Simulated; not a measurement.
# Mo18CS36 at 4 levels of theory: results, times and hardware

The system is a supercell of composition Mo18CS36. A run at the HSE06 level (55 atoms, 1×1×1 shifted k mesh) needed 17 s, on one NVIDIA H100 GPU and 2 threads of an AMD EPYC 7R13 (Zen 3), building on an earlier run. Every run below took under a minute.

Cell: 55 atoms, edges of 9.367, 9.367 and 12.083 Å, angles of 90°, 90° and 120°, 16.69 Å³ per atom. Single points with forces, computed with an electronic-structure code. Settings: a 1×1×1 shifted k mesh; no spin polarisation. Each one ran with one NVIDIA H100 GPU and 2 threads of an AMD EPYC 7R13 (Zen 3).

| Method | Basis | Gap (eV) | Largest force (eV/Å) | Wall time | Notes |
| --- | --- | --- | --- | --- | --- |
| LDA | PAW (an earlier set), 420 eV | 0.74 | 0.389 | 2.3 s |  |
| PBE | PAW (an earlier set), 550 eV | 0.77 | 0.021 | 2.8 s |  |
| r²SCAN | PAW (an earlier set), 500 eV | 0.86 | 0.257 | 3.2 s |  |
| HSE06 | PAW (an earlier set), 420 eV | – | 0.583 | 17 s | started from an earlier run; also populations and analysis of states |

No ratio to PBE is drawn for r²SCAN or HSE06, since the runs differ in settings. At one k point in this cell, the results of HSE06 may be off.

Times are wall-clock times, each measured once on a host shared with other jobs, which makes it rough. Other jobs may have used the GPU too. The program was a development build of December 2026, and later builds may differ in speed. Gaps lie between the cell's highest filled and lowest empty level on the k mesh. The 1×1×1 mesh is coarse, and a denser one would cost more. Results belong to these settings; their convergence is not shown here.
